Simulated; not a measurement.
# Ga3BBi4 at 3 levels of theory: results, times and hardware

The system is a crystal of composition Ga3BBi4. A run at the HSE06 level (8 atoms, 4×4×4 k mesh) needed 1.9 min, on one NVIDIA H100 GPU and 2 threads of an AMD EPYC 7R13 (Zen 3). Every run below took under five minutes.

Cell: 8 atoms, space group I-42m, edges of 7.502 Å, angles of 131.6°, 131.6° and 70.9°, 28.90 Å³ per atom. Single points with forces, stress and bands on a path, run with an electronic-structure code. Settings: no spin polarisation.

| Method | Basis | k mesh | Gap (eV) | Pressure (GPa) | Largest force (eV/Å) | Wall time | Hardware | Notes |
| --- | --- | --- | --- | --- | --- | --- | --- | --- |
| PBE | PAW, 420 eV | 6×6×6 | none | 1.7 | 0.147 | 38 s | 2 threads, AMD EPYC 7R13 (Zen 3) | also fields on a grid |
| r²SCAN | PAW, 500 eV | 6×6×6 | none | 0.0 | 0.000 | 36 s | 2 threads, AMD EPYC 7R13 (Zen 3) |  |
| HSE06 | PAW, 420 eV | 4×4×4 | none | −0.2 | 0.104 | 1.9 min | 1 × NVIDIA H100 + 2 threads, AMD EPYC 7R13 (Zen 3) | also fields on a grid |

No ratio to PBE is drawn for r²SCAN or HSE06, since the runs differ in hardware or settings.

Starting cell: 8 atoms, space group I-42m, edges of 7.600 Å, angles of 131.6°, 131.6° and 70.9°, 30.04 Å³ per atom. Relaxation of cell and atoms, run with an electronic-structure code. Further output: fields on a grid. Settings: plane waves to 500 eV with PAW; a 6×6×6 k mesh; no spin polarisation. r²SCAN took 2.8 min on 2 threads of an AMD EPYC 7R13 (Zen 3). Result: relaxed volume 28.90 Å³/atom, no gap.

The r²SCAN (relaxation) run was launched with `dft run input.yaml --threads 2 --pin off --max-ram 20275MiB --backend cpu --events-out ev --progress --plain --runs-dir out`.

Times are wall-clock times, each measured once on a shared host, where other jobs can slow it. Other jobs may have used the GPU too. The times of the program are those of a development build of December 2026. Results belong to these settings; their convergence is not shown here.
